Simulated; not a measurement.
What PBE and r²SCAN cost for Cs2KTlF6

The system is a crystal of composition Cs2KTlF6. A run at the r²SCAN level (10 atoms, 6×6×6 k mesh) took 93 s, on 2 threads of an Intel Xeon at 2.5 GHz (Skylake/Cascade Lake).

Cell: 10 atoms, space group Fm-3m, edges of 6.765 Å, angles of 60°, 21.89 Å³ per atom. Single points with forces and stress, computed with an electronic-structure code. Settings: no spin polarisation.

Method  Basis        k mesh  Gap (eV)  Pressure (GPa)  Largest force (eV/Å)  Wall time  Hardware                                                 Notes
PBE     PAW, 420 eV  4×4×4   3.80      0.1             0.033                 7.6 s      1 thread, Intel Xeon at 2.7 GHz
r²SCAN  PAW, 500 eV  6×6×6   4.34      −2.2            0.293                 93 s       2 threads, Intel Xeon at 2.5 GHz (Skylake/Cascade Lake)  also Bader charges and fields on a grid

No ratio is drawn from the two times, since the runs differ in hardware and settings.

The r²SCAN run was launched with:
    dft run input.yaml --threads 2 --pin off --max-ram 4096MiB --backend cpu --events-out ev --progress --plain --runs-dir out

Times are wall-clock times, each measured once on a host shared with other jobs, which makes it rough. The times of the program are those of a development build of December 2026. Gaps are read on the k mesh, which can miss the band edges. Results belong to these settings; their convergence is not shown here.
